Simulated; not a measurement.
# How long does r²SCAN take for ReBi?

The system is a crystal of composition ReBi. A run at the r²SCAN level (2 atoms, 10×10×10 k mesh) finished in 2.7 s, on 2 threads of an Arm Neoverse V2.

Cell: 2 atoms, space group Fm-3m, edges of 3.957 Å, angles of 60°, 21.90 Å³ per atom. Single points with forces and stress, run with an electronic-structure code. Settings: no spin polarisation. Each run used 2 threads of an Arm Neoverse V2.

| Method | Basis | k mesh | Gap (eV) | Pressure (GPa) | Wall time |
| --- | --- | --- | --- | --- | --- |
| PBE | PAW, 420 eV | 6×6×6 | none | 2.7 | 0.58 s |
| r²SCAN | PAW, 500 eV | 10×10×10 | none | −0.5 | 2.7 s |

No ratio is drawn from the two times, since the runs differ in settings.

The r²SCAN run was launched with `dft run input.yaml --threads 2 --pin off --max-ram 2662MiB --backend cpu --events-out ev --progress --plain --runs-dir out`.

Times are wall-clock times, each measured once on a shared host, where other jobs can slow it. The times of the program are those of a development build of December 2026. Results belong to these settings; their convergence is not shown here.
